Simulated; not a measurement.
# CH8B2SSi: results and run times by method

CH8B2SSi has 13 atoms, and is taken here as neutral and with spin multiplicity 1. A run at the CCSD(T)/def2-TZVPP level (289 basis functions) took 2.7 min, on 4 threads of an Arm Neoverse V2.

Neighbour distances include: Si–S 2.17 Å, B–S 1.84 Å, B–Si 2.00 Å, B–C 1.57 Å. Single points, computed with an electronic-structure code. Each one ran with 4 threads of an Arm Neoverse V2.

| Method | Basis | Energy (hartree) | Correlation energy (hartree) | HOMO–LUMO gap (eV) | Dipole (D) | Wall time | Notes |
| --- | --- | --- | --- | --- | --- | --- | --- |
| PBE-D4 | def2-TZVPP (289 functions) | −779.93198 | – | 4.41 | 1.47 | 2.9 s | also forces |
| r²SCAN-D4 | def2-TZVPP (289 functions) | −780.28081 | – | 4.93 | 1.56 | 5.5 s | also forces |
| B3LYP-D4 | def2-TZVPP (289 functions) | −780.45811 | – | 6.07 | 1.53 | 5.5 s | also forces |
| PBE0-D4 | def2-TZVPP (289 functions) | −780.01908 | – | 6.47 | – | 3.5 s |  |
| ωB97X-V | def2-TZVPP (289 functions) | −780.26426 | – | 10.92 | – | 9.0 s |  |
| B2PLYP | def2-TZVPP (289 functions) | −780.03887 | – | – | – | 6.5 s | 13 frozen orbitals |
| MP2 | def2-QZVPP (551 functions) | −779.21179 | −0.76178 | – | – | 29 s | 13 frozen orbitals |
| CCSD(T) | def2-TZVPP (289 functions) | −779.23610 | −0.81037 | – | – | 2.7 min | 13 frozen orbitals |

On like hardware and at like settings, r²SCAN-D4/def2-TZVPP took about 1.9 times as long as PBE-D4/def2-TZVPP, and B3LYP-D4/def2-TZVPP about 1.9 times. No ratio to PBE-D4/def2-TZVPP is drawn for the other higher levels, since the runs differ in settings.

The CCSD(T)/def2-TZVPP run was launched with `dft run in.yaml --threads 4 --pin off --events-out ev --progress --plain --max-ram 10444MiB`.

Each time is the wall time of a single run on a shared host, where other jobs can slow it. The program was a development build of December 2026, and later builds may differ in speed. Unless noted, its times include a search for a lower state from other starts. Results belong to these settings; their convergence is not shown here.
